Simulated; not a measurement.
# C4H7BrSi: results and run times by method

C4H7BrSi (SMILES C#C[Si](C)(C)Br) has 13 atoms, and is taken here as neutral and with spin multiplicity 1. A run at the CCSD(T)/def2-SVP level (141 basis functions) needed 42 s, on 2 threads of an Intel Xeon Platinum 8259CL (Cascade Lake). Every run below took under a minute.

Neighbour distances: Si–Br 2.25 Å, Si–C 1.83 to 1.87 Å, C–C 1.22 Å, C–H 1.08 to 1.10 Å. Single points, run with an electronic-structure code. Hardware for each run: 2 threads of an Intel Xeon Platinum 8259CL (Cascade Lake).
- MP2 (def2-TZVPP, 312 functions; 18 frozen orbitals): 20 s; energy −3018.04741 hartree, correlation energy −1.04951 hartree
- CCSD(T) (def2-SVP, 141 functions; 18 frozen orbitals): 42 s; energy −3017.34558 hartree, correlation energy −0.94332 hartree

No cost ratio is given, since the runs differ in settings.

Another geometry was used too. Neighbour distances: Si–Br 2.26 Å, Si–C 1.85 to 1.89 Å, C–C 1.20 Å, C–H 1.05 to 1.09 Å. Single point, computed with an electronic-structure code. Settings: def2-SVP (141 functions); no search from other starts. r²SCAN-D4 took 2.8 s on 2 threads of an Intel Xeon Platinum 8259CL (Cascade Lake). Result: energy −3019.65346 hartree, HOMO–LUMO gap 6.01 eV.

The CCSD(T)/def2-SVP run was launched with `dft run input.yaml --threads 2 --pin off --max-ram 5220MiB --events-out events.jsonl --progress --plain --runs-dir runs`.

Times are wall-clock times, each measured once on a shared host, where other jobs can slow it. The program was a development build of December 2026, and later builds may differ in speed. Unless noted, its times include a search for a lower state from other starts. The results hold for the settings shown, and need not be converged.
